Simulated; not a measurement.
# Timings for WSiC: PBEsol and r²SCAN

The system is a crystal of composition WSiC. A relaxation of cell and atoms at the r²SCAN level (6 atoms, 10×10×8 k mesh) needed 7.1 min, on 1 thread of an Arm Neoverse V1. Every run below took under ten minutes.

Starting cell: 6 atoms, space group Cmcm, edges of 4.095, 4.095 and 4.416 Å, angles of 90°, 90° and 114.7°, 11.21 Å³ per atom. Relaxation of cell and atoms, run with an electronic-structure code. Settings: plane waves to 500 eV with PAW; a 10×10×8 k mesh; no spin polarisation. r²SCAN took 7.1 min on 1 thread of an Arm Neoverse V1. Result: relaxed volume 11.45 Å³/atom, no gap.

Starting cell: 6 atoms, space group I4mm, edges of 4.087, 4.087 and 4.390 Å, angles of 90°, 90° and 115°, 11.07 Å³ per atom. Relaxation of cell and atoms, computed with an electronic-structure code. Settings: plane waves to 420 eV with PAW; a 10×10×8 k mesh; no spin polarisation. PBEsol took 6.2 min on 1 thread of an Intel Xeon Platinum 8259CL (Cascade Lake). Result: relaxed volume 11.69 Å³/atom, no gap.

The r²SCAN run was launched with `dft run input.yaml --threads 1 --pin off --max-ram 2560MiB --backend cpu --events-out ev --progress --plain --runs-dir out`.

Each time is the wall time of a single run on a shared host, where other jobs can slow it. The program was a development build of December 2026, and later builds may differ in speed. The results hold for the settings shown, and need not be converged.
